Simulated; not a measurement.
# How long does RPA@PBE take for Mn2O5?

Mn2O5 has 7 atoms, and is taken here with a charge of −1 and with spin multiplicity 2. A run at the RPA@PBE/def2-TZVPD level (296 basis functions) needed 23 s, on 4 threads of an Arm Neoverse V2, building on an earlier run. Every run below took under a minute.

Neighbour distances: Mn–Mn 3.42 Å, Mn–O 1.60 to 1.85 Å, O–O 1.44 Å. Single points, computed with an electronic-structure code. Settings: unrestricted; no search from other starts. Each run used 4 threads of an Arm Neoverse V2.

| Method | Basis | Energy (hartree) | Correlation energy (hartree) | Wall time | Notes |
| --- | --- | --- | --- | --- | --- |
| BLYP-D4 | def2-TZVPD (296 functions) | −2678.51826 | – | 13 s | started from an earlier run |
| PBE-D4 | def2-TZVPD (296 functions) | −2677.59168 | – | 11 s | started from an earlier run; also forces |
| B97M-V | def2-TZVPD (296 functions) | −2677.70839 | – | 39 s | started from an earlier run |
| r²SCAN-D4 | def2-TZVPD (296 functions) | −2678.17802 | – | 19 s | started from an earlier run |
| HF | STO-3G (61 functions) | −2644.38272 | – | 2.4 s |  |
| HSE06-D4 | def2-TZVPD (296 functions) | −2677.46532 | – | 24 s | started from an earlier run |
| PBE0-D4 | def2-TZVPD (296 functions) | −2677.49424 | – | 26 s | started from an earlier run |
| MP2 | def2-TZVPD (296 functions) | −2675.93954 | −1.97529 | 30 s | 15 frozen orbitals; started from an earlier run |
| RPA@PBE | def2-TZVPD (296 functions) | −2676.89927 | −3.43786 | 23 s | 15 frozen orbitals; started from an earlier run |

No ratio to PBE-D4/def2-TZVPD is drawn for the higher levels, since the runs differ in settings. The highest filled level lies above zero in at least one run, where the extra charge is then held only by the finite basis. ⟨S²⟩ of the unrestricted determinant reaches 6.09, against 0.75 for a pure spin state.

The RPA@PBE/def2-TZVPD run was launched with `dft run in.yaml --threads 4 --pin off --events-out ev --progress --plain --max-ram 4787MiB`.

Times are wall-clock times, each measured once on a host shared with other jobs, which makes it rough. The program was a development build of December 2026, and later builds may differ in speed. Results belong to these settings; their convergence is not shown here.
